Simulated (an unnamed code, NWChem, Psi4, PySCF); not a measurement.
# What PBE and MP2 cost for C3H6O2

C3H6O2 (SMILES CCOC=O) has 11 atoms, and is taken here as neutral and with spin multiplicity 1.

Neighbour distances: C–O 1.20 to 1.44 Å, C–C 1.51 Å, C–H 1.09 to 1.10 Å. Single points, run with Psi4 1.11. Settings: 6-31G* (82 functions).

| Method | Energy (hartree) | Correlation energy (hartree) | HOMO–LUMO gap (eV) | Dipole (D) | Wall time | Hardware | Notes |
| --- | --- | --- | --- | --- | --- | --- | --- |
| PBE | −268.05706 | – | 5.62 | 1.86 | 74 s | 1 thread, Intel Xeon at 2.5 GHz (Skylake/Cascade Lake) | also forces |
| M06-L | −268.34159 | – | 6.28 | 1.92 | 2.7 min | 1 thread, Intel Xeon at 2.5 GHz (Skylake/Cascade Lake) | also forces |
| HF | −266.82585 | – | 17.46 | 1.96 | 5.1 s | 1 thread, Intel Xeon Platinum 8488C (Sapphire Rapids) | also forces |
| HSE06 | −268.09693 | – | 7.74 | 1.88 | 53 s | 1 thread, Intel Xeon Platinum 8488C (Sapphire Rapids) |  |
| PBE0 | −268.07379 | – | 8.54 | 1.88 | 16 s | 1 thread, Intel Xeon 6975P-C (Granite Rapids) |  |
| ωB97M-V | −268.26953 | – | 13.42 | 1.85 | 4.4 min | 1 thread, Intel Xeon Platinum 8375C (Ice Lake) |  |
| DSD-PBEP86 | −267.81613 | – | – | – | 32 s | 1 thread, AMD EPYC 7R13 (Zen 3) | 5 frozen orbitals; density fitting for correlation |
| MP2 | −267.55618 | −0.73033 | – | – | 4.2 s | 1 thread, Intel Xeon Platinum 8488C (Sapphire Rapids) | 5 frozen orbitals |
| MP3 | −267.57713 | −0.75128 | – | – | 16 s | 1 thread, AMD EPYC 7R13 (Zen 3) | 5 frozen orbitals |
| CCSD | −267.59185 | −0.76600 | – | – | 21 s | 1 thread, Intel Xeon Platinum 8488C (Sapphire Rapids) | 5 frozen orbitals |
| CCSD(T) | −267.61466 | −0.78881 | – | – | 27 s | 1 thread, Intel Xeon Platinum 8559C (Emerald Rapids) | 5 frozen orbitals |

With matching settings and hardware, CCSD took about 5.0 times as long as MP2. No ratio to MP2 is drawn for MP3 or CCSD(T), since the runs differ in hardware. MP2 gives 93 % of the correlation energy of CCSD(T).

Neighbour distances at the start: C–O 1.21 to 1.45 Å, C–C 1.52 Å, C–H 1.11 to 1.12 Å. Geometry optimisations, computed with the unnamed code. Each one ran with 4 threads of an Intel Xeon at 2.5 GHz (Skylake/Cascade Lake).

| Method | Basis | Energy (hartree) | Dipole (D) |
| --- | --- | --- | --- |
| PBE-D4 | def2-SVP (100 functions) | −267.87510 | 1.82 |
| r²SCAN-D4 | def2-TZVPP (239 functions) | −268.34961 | 1.98 |
| B3LYP-D4 | def2-TZVPP (239 functions) | −268.51018 | 2.01 |

No ratio to PBE-D4/def2-SVP is drawn for r²SCAN-D4/def2-TZVPP or B3LYP-D4/def2-TZVPP, since the runs differ in settings.

Neighbour distances: C–O 1.20 to 1.44 Å, C–C 1.51 Å, C–H 1.09 to 1.10 Å. Single points, computed with PySCF 2.14.0.

| Method | Basis | Energy (hartree) | Correlation energy (hartree) | HOMO–LUMO gap (eV) | Dipole (D) | Notes |
| --- | --- | --- | --- | --- | --- | --- |
| PBE | 6-31G* (82 functions) | −268.05706 | – | 5.62 | 1.86 |  |
| r²SCAN | 6-31G* (82 functions) | −268.22496 | – | 6.24 | 1.92 |  |
| B3LYP | 6-31G* (82 functions) | −268.37641 | – | 7.97 | 1.87 |  |
| B2PLYP | 6-31G* (82 functions) | −268.09691 | – | – | – | 5 frozen orbitals |
| MP2 | def2-TZVP (191 functions) | −267.89101 | −0.95322 | – | – | 5 frozen orbitals |
| CCSD(T) | 6-31G* (82 functions) | −267.61466 | −0.78881 | – | – | 5 frozen orbitals |

The geometry is the same as just above. Single points, run with NWChem 7.3.0. Settings: 6-31G* (82 functions).

| Method | Energy (hartree) | Correlation energy (hartree) | HOMO–LUMO gap (eV) | Dipole (D) | Notes |
| --- | --- | --- | --- | --- | --- |
| PBE | −268.05706 | – | – | – | also forces |
| M06-L | −268.34159 | – | 6.28 | 1.92 | also forces |
| HF | −266.82585 | – | – | 1.96 | also forces |
| B3LYP | −268.37641 | – | – | – | also forces |
| B2PLYP | −268.09691 | – | – | – | 5 frozen orbitals |
| MP2 | −267.55618 | −0.73033 | – | – | 5 frozen orbitals; also forces |
| MP3 | −267.57713 | −0.75128 | – | – | 5 frozen orbitals |
| CCSD(T) | −267.61466 | −0.78881 | – | – | 5 frozen orbitals |

MP2 gives 93 % of the correlation energy of CCSD(T).

The MP2/def2-TZVP run was launched with `OMP_NUM_THREADS=1 python run.py`.

Times are wall-clock times, each measured once, in some cases on a host shared with other jobs. Results belong to these settings; their convergence is not shown here.
